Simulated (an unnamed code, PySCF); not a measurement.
What r²SCAN cost for C8H4S

C8H4S (SMILES C#CC1=C(C#C)C(=S)C1) has 13 atoms, and is taken here as neutral and with spin multiplicity 1.

Neighbour distances: C–S 1.61 Å, C–C 1.20 to 1.53 Å, C–H 1.05 to 1.09 Å. Single points, run with the unnamed code. Each one ran with 4 threads of an Arm Neoverse V2.

Method     Basis                     Energy (hartree)  Wall time  Notes
r²SCAN-D4  def2-SVP (150 functions)  −704.68941        2.1 s      no search from other starts
HF         STO-3G (53 functions)     −694.46978        0.20 s

No cost ratio is given, since the runs differ in settings.

Neighbour distances: C–S 1.61 Å, C–C 1.20 to 1.53 Å, C–H 1.05 to 1.09 Å. NMR calculation, computed with PySCF 2.14.0 (with in-house routines). Settings: pcSseg-1 (180 functions); density fitting; continuum solvent, chloroform; B97-2. Result: mean C shielding 61.9 ppm, mean H shielding 27.63 ppm, HOMO–LUMO gap 3.37 eV.

The r²SCAN-D4/def2-SVP run was launched with:
    dft run input.yaml --threads 4 --pin off --max-ram 7830MiB --events-out events.jsonl --progress --plain --runs-dir runs

Times are wall-clock times, each measured once on a host shared with other jobs, which makes it rough. The unnamed code was a development build of December 2026, and later builds may differ in speed. Unless noted, its times include a search for a lower state from other starts. Results belong to these settings; their convergence is not shown here.
